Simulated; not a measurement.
# Timings for Al3H: PBE, CCSDTQ and more

Al3H has 4 atoms, and is taken here as neutral and with spin multiplicity 1. A run at the CCSDTQ/cc-pVDZ level (59 basis functions) took 32 s, on one NVIDIA H100 GPU and 2 threads of an AMD EPYC 7R13 (Zen 3).

Neighbour distances: Al–Al 2.73 Å, Al–H 1.83 Å. Single points, run with an electronic-structure code.

| Method | Basis | Energy (hartree) | Correlation energy (hartree) | Wall time | Hardware | Notes |
| --- | --- | --- | --- | --- | --- | --- |
| PBE | cc-pVTZ (116 functions) | −727.42017 | – | 48 s | 1 thread, AMD EPYC 7R13 (Zen 3) | unrestricted |
| r²SCAN | cc-pVTZ (116 functions) | −727.73798 | – | 1.8 min | 1 thread, AMD EPYC 7R13 (Zen 3) | unrestricted |
| HF | cc-pVTZ (116 functions) | −726.27438 | – | 23 s | 1 thread, AMD EPYC 7R13 (Zen 3) | unrestricted |
| B3LYP | cc-pVTZ (116 functions) | −727.88239 | – | 65 s | 1 thread, AMD EPYC 7R13 (Zen 3) | unrestricted |
| PBE0 | cc-pVTZ (116 functions) | −727.48054 | – | 46 s | 1 thread, AMD EPYC 7R13 (Zen 3) | unrestricted |
| ωB97M-V | cc-pVTZ (116 functions) | −727.76441 | – | 3.1 min | 1 thread, AMD EPYC 7R13 (Zen 3) | unrestricted |
| B2PLYP | cc-pVTZ (116 functions) | −727.46304 | – | 51 s | 1 thread, AMD EPYC 7R13 (Zen 3) | 15 frozen orbitals; unrestricted |
| RPA@PBE | cc-pVTZ (116 functions) | −726.64126 | −0.40357 | 75 s | 1 thread, AMD EPYC 7R13 (Zen 3) | 15 frozen orbitals; unrestricted |
| CCSD(T) | cc-pVTZ (116 functions) | −726.49643 | −0.24440 | 14 s | 1 thread, AMD EPYC 7R13 (Zen 3) | 15 frozen orbitals |
| CCSDT(Q) | cc-pVTZ (116 functions) | −726.50016 | −0.24812 | 19 s | 1 × NVIDIA H100 + 2 threads, AMD EPYC 7R13 (Zen 3) | 15 frozen orbitals |
| CCSDTQ | cc-pVDZ (59 functions) | −726.45038 | −0.21882 | 32 s | 1 × NVIDIA H100 + 2 threads, AMD EPYC 7R13 (Zen 3) | 15 frozen orbitals |

No ratio to PBE/cc-pVTZ is drawn for the higher levels, because of different hardware or settings or searches for a lower state. ⟨S²⟩ of the unrestricted determinant reaches 1.28, against 0.00 for a pure spin state. CCSDT(Q)/cc-pVTZ lies 3.73 millihartree below CCSD(T)/cc-pVTZ. A busy host probably lengthened the run of CCSDTQ/cc-pVDZ.

The CCSDTQ/cc-pVDZ run was launched with `dft run in.yaml --threads 2 --pin off --events-out ev --progress --plain --max-ram 24576MiB --backend cuda --devices 0, --max-vram 18GiB`.

Times are wall-clock times, each measured once on a shared host, where other jobs can slow it. Other jobs may have used the GPU too. The program was a development build of December 2026, and later builds may differ in speed. Unless noted, its times include a search for a lower state from other starts. Results belong to these settings; their convergence is not shown here.
